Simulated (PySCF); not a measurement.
H3Cl2F3: results and run times by method

H3Cl2F3 (SMILES ClCl.F.F.F) has 8 atoms, and is taken here as neutral and with spin multiplicity 1. An NMR calculation at the PBE0/pcSseg-2 level (236 basis functions) needed 22 s in PySCF, on 1 thread of an Arm Neoverse V2.

Neighbour distances: Cl–Cl 2.05 Å, F–H 0.94 Å. No bond of normal length joins Cl2, HF, HF and HF, which come within 1.65 Å. TDDFT calculation with polarisability, run with PySCF 2.14.0 (with in-house routines). Settings: def2-SVPD (147 functions); density fitting. CAM-B3LYP (6 singlets and 2 triplets) took 14 s on 1 thread of an Arm Neoverse V2. Result: lowest singlet excitation 3.45 eV, HOMO–LUMO gap 7.93 eV.

The geometry is the same as above. NMR calculation with field gradients, run with PySCF 2.14.0 (with in-house routines). Settings: pcSseg-2 (236 functions); density fitting. PBE0 took 22 s on 1 thread of an Arm Neoverse V2. Result: mean H shielding 24.44 ppm, HOMO–LUMO gap 5.49 eV.

Times are wall-clock times, each measured once on a host shared with other jobs, which makes it rough. The results hold for the settings shown, and need not be converged.
